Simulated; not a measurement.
# What PBE and r²SCAN cost for CsWCoO3F3

The system is a crystal of composition CsWCoO3F3. A run at the r²SCAN level (18 atoms, 4×4×4 k mesh) needed 14 min, on 2 threads of an Intel Xeon at 2.5 GHz (Skylake/Cascade Lake).

Cell: 18 atoms, space group C2/c, edges of 7.336, 7.336 and 7.450 Å, angles of 117.7°, 117.7° and 92.1°, 16.52 Å³ per atom. Single points with forces, stress, populations and field gradients, computed with an electronic-structure code. Settings: a 4×4×4 k mesh; spin-polarised. Each one ran with 2 threads of an Intel Xeon at 2.5 GHz (Skylake/Cascade Lake).
- PBE (plane waves to 420 eV with PAW): 8.8 min; gap 0.19 eV, pressure −1.0 GPa, largest force 0.274 eV/Å, net moment 0.00 μB
- r²SCAN (plane waves to 500 eV with PAW): 14 min; gap 0.58 eV, pressure −4.5 GPa, net moment 6.00 μB

No cost ratio is given, since the runs differ in settings.

The r²SCAN run was launched with `dft run input.yaml --threads 2 --pin off --max-ram 5120MiB --backend cpu --events-out ev --progress --plain --runs-dir out`.

Each time is the wall time of a single run on a shared host, where other jobs can slow it. The program was a development build of December 2026, and later builds may differ in speed. With spin, its times can include a search for a lower state. Gaps are read on the k mesh, which can miss the band edges. Some runs may not have reached the lowest state. Results belong to these settings; their convergence is not shown here.
